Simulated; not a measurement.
# What r²SCAN and CCSD(T) cost for BGeNHF3

BGeNHF3 (SMILES [F][Ge-]=[NH+]B(F)F) has 7 atoms, and is taken here as neutral and with spin multiplicity 1. A run at the CCSD(T)/def2-SVP level (107 basis functions) needed 11 s, on 2 threads of an Intel Xeon 6975P-C (Granite Rapids). Every run below took under a minute.

Neighbour distances include: Ge–F 1.76 Å, Ge–N 1.85 Å, B–F 1.32 to 1.33 Å, B–N 1.41 Å. Single points, run with an electronic-structure code. Each run used 2 threads of an Intel Xeon 6975P-C (Granite Rapids).

| Method | Basis | Energy (hartree) | Correlation energy (hartree) | HOMO–LUMO gap (eV) | Dipole (D) | Wall time | Notes |
| --- | --- | --- | --- | --- | --- | --- | --- |
| PBE0 | def2-TZVPD (257 functions) | −2456.49275 | – | 5.94 | 0.57 | 6.3 s | also forces |
| MP2 | def2-TZVPP (217 functions) | −2455.07486 | −1.26617 | – | – | 3.3 s | 14 frozen orbitals |
| CCSD(T) | def2-SVP (107 functions) | −2454.10182 | −1.03428 | – | – | 11 s | 14 frozen orbitals |

No ratio to PBE0/def2-TZVPD is drawn for MP2/def2-TZVPP or CCSD(T)/def2-SVP, since the runs differ in settings.

Another geometry was used too. Neighbour distances include: Ge–F 1.79 Å, Ge–N 1.87 Å, B–F 1.32 to 1.33 Å, B–N 1.40 Å. Single point, run with an electronic-structure code. Settings: def2-SVP (107 functions); no search from other starts. r²SCAN-D4 took 1.1 s on 2 threads of an Intel Xeon 6975P-C (Granite Rapids). Result: energy −2456.22540 hartree, HOMO–LUMO gap 4.23 eV.

The CCSD(T)/def2-SVP run was launched with `dft run input.yaml --threads 2 --pin off --max-ram 4350MiB --events-out events.jsonl --progress --plain --runs-dir runs`.

Times are wall-clock times, each measured once on a shared host, where other jobs can slow it. The program was a development build of December 2026, and later builds may differ in speed. Unless noted, its times include a search for a lower state from other starts. The results hold for the settings shown, and need not be converged.
